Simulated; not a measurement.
# The cost of calculations on Ca33F63

The system is a supercell of composition Ca33F63 with a charge of +2 per cell. A run at the HSE06 level (96 atoms, 1×1×1 shifted k mesh) took 1.8 min, on one NVIDIA GB300 GPU and 8 threads of an Arm Neoverse V2. Every run below took under five minutes.

Cell: 96 atoms, edges of 10.843 Å, angles of 90°, 13.28 Å³ per atom. Single point with forces, populations and analysis of states, computed with an electronic-structure code. Settings: plane waves to 420 eV with PAW; a 1×1×1 shifted k mesh; spin-polarised; symmetry off. HSE06 took 1.8 min on one NVIDIA GB300 GPU and 8 threads of an Arm Neoverse V2. Result: gap 1.20 eV, largest force 0.221 eV/Å, net moment 1.00 μB.

Starting cell: 96 atoms, edges of 10.843 Å, angles of 90°, 13.28 Å³ per atom. Its atoms' positions may differ from those above. Relaxation of the atoms, run with an electronic-structure code. Further output: populations. Settings: plane waves to 420 eV with PAW; a 1×1×1 shifted k mesh; spin-polarised; symmetry off. PBEsol took 28 s on one NVIDIA GB300 GPU and 8 threads of an Arm Neoverse V2. Result: gap 0.53 eV, net moment 1.00 μB.

The HSE06 run was launched with `dft run in.yaml --threads 8 --pin off --max-ram 118750MiB --runs-dir r --events-out ev --progress --plain --backend cuda --devices 0,`.

Times are wall-clock times, each measured once on a host shared with other jobs, which makes it rough. Other jobs may have used the GPU too. The program was a development build of December 2026, and later builds may differ in speed. With spin, its times can include a search for a lower state. Gaps lie between the cell's highest filled and lowest empty level on the k mesh. The results hold for the settings shown, and need not be converged.
